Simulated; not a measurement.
# What PBE and CCSD(T) cost for Cs4

Cs4 has 4 atoms, and is taken here with a charge of +1 and with spin multiplicity 4, which need not be its ground state. A run at the CCSD(T)/def2-TZVPP level (144 basis functions) needed 46 s, on 4 threads of an Arm Neoverse V1, building on an earlier run. Every run below took under a minute.

Neighbour distances: Cs–Cs 5.55 Å. Single points, run with an electronic-structure code. Settings: unrestricted; core potential; started from an earlier run. Each one ran with 4 threads of an Arm Neoverse V1.

| Method | Basis | Energy (hartree) | Correlation energy (hartree) | Wall time | Notes |
| --- | --- | --- | --- | --- | --- |
| BLYP | def2-TZVP (116 functions) | −80.32916 | – | 4.8 s | no search from other starts |
| PBE | def2-TZVP (116 functions) | −80.49385 | – | 3.7 s | no search from other starts |
| r²SCAN | def2-TZVP (116 functions) | −80.50638 | – | 9.5 s | no search from other starts |
| B3LYP | def2-TZVP (116 functions) | −80.49263 | – | 6.0 s | no search from other starts |
| CAM-B3LYP | def2-TZVP (116 functions) | −80.33569 | – | 7.5 s | no search from other starts |
| PBE0 | def2-TZVP (116 functions) | −80.46601 | – | 32 s |  |
| B2PLYP | def2-TZVP (116 functions) | −80.13964 | – | 9.5 s | no frozen orbitals; no search from other starts |
| MP2 | def2-TZVP (116 functions) | −79.73999 | −0.41344 | 1.6 s | no frozen orbitals; no search from other starts |
| RPA@PBE | def2-TZVP (116 functions) | −79.96234 | −0.64990 | 6.0 s | no frozen orbitals; no search from other starts |
| CCSD(T) | def2-TZVPP (144 functions) | −79.95604 | −0.62947 | 46 s | no frozen orbitals; no search from other starts |

No ratio to PBE/def2-TZVP is drawn for the higher levels, because of different settings or a start from an earlier run.

The CCSD(T)/def2-TZVPP run was launched with `dft run in.yaml --threads 4 --pin off --events-out ev --progress --plain --max-ram 3916MiB`.

Each time is the wall time of a single run on a host shared with other jobs, which makes it rough. The program was a development build of December 2026, and later builds may differ in speed. Unless noted, its times include a search for a lower state from other starts. The results hold for the settings shown, and need not be converged.
